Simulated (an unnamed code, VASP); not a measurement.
# The cost of calculations on Ru12Al7O12

The system is an interface cell of composition Ru12Al7O12. A relaxation of the atoms at the r²SCAN+rVV10 level (31 atoms, 6×6×1 k mesh) took 71 s in the unnamed code, on one NVIDIA H100 GPU and 2 threads of an AMD EPYC 7R13 (Zen 3).

Starting cell: 31 atoms, edges of 4.754, 4.754 and 27.605 Å, angles of 90°, 90° and 120°. Relaxation of the atoms, run with the unnamed code. Settings: plane waves to 500 eV with PAW (an earlier set); a 6×6×1 k mesh; no spin polarisation. r²SCAN+rVV10 took 71 s on one NVIDIA H100 GPU and 2 threads of an AMD EPYC 7R13 (Zen 3). Result: no gap.

Another structure of this composition: 31 atoms, edges of 4.730, 4.730 and 27.518 Å, angles of 90°, 90° and 120°. Single point with forces and stress, run with VASP 6.6.1. Settings: plane waves to 520 eV with PAW (Al, O, Ru_pv); a 6×6×1 k mesh; no spin polarisation; LDA on one NVIDIA H100 GPU and 4 MPI ranks on an AMD EPYC 7R13 (Zen 3). Result: no gap, largest force 0.095 eV/Å.

A busy host probably lengthened the run of LDA.

Times are wall-clock times, each measured once on a shared host, where other jobs can slow it. Other jobs may have used the GPU too. The unnamed code was a development build of December 2026, and later builds may differ in speed. The results hold for the settings shown, and need not be converged.
